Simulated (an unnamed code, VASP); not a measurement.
The cost of calculations on Rh2PdS4

The system is a crystal of composition Rh2PdS4. A relaxation of cell and atoms at the r²SCAN+rVV10 level (7 atoms, 6×6×6 k mesh) took 1.7 min in the unnamed code, on 4 threads of an Arm Neoverse V1.

Starting cell: 7 atoms, space group I-4, edges of 6.107 Å, angles of 130.2°, 130.2° and 73.1°, 18.53 Å³ per atom. Relaxation of cell and atoms, run with the unnamed code. Settings: plane waves to 500 eV with PAW; a 6×6×6 k mesh; no spin polarisation. r²SCAN+rVV10 took 1.7 min on 4 threads of an Arm Neoverse V1. Result: relaxed volume 19.05 Å³/atom, no gap.

The cell is the same as at the start above. Single point with forces and stress, computed with VASP 6.6.1. Settings: plane waves to 500 eV with PAW (Pd, Rh_pv, S); a 6×6×6 k mesh; no spin polarisation; PBEsol. Result: no gap, pressure −0.1 GPa, largest force 0.013 eV/Å.

The r²SCAN+rVV10 run was launched with:
    dft run input.yaml --threads 4 --pin off --max-ram 4608MiB --backend cpu --events-out ev --progress --plain --runs-dir out

Times are wall-clock times, each measured once on a host shared with other jobs, which makes it rough. The times of the unnamed code are those of a development build of December 2026. The results hold for the settings shown, and need not be converged.
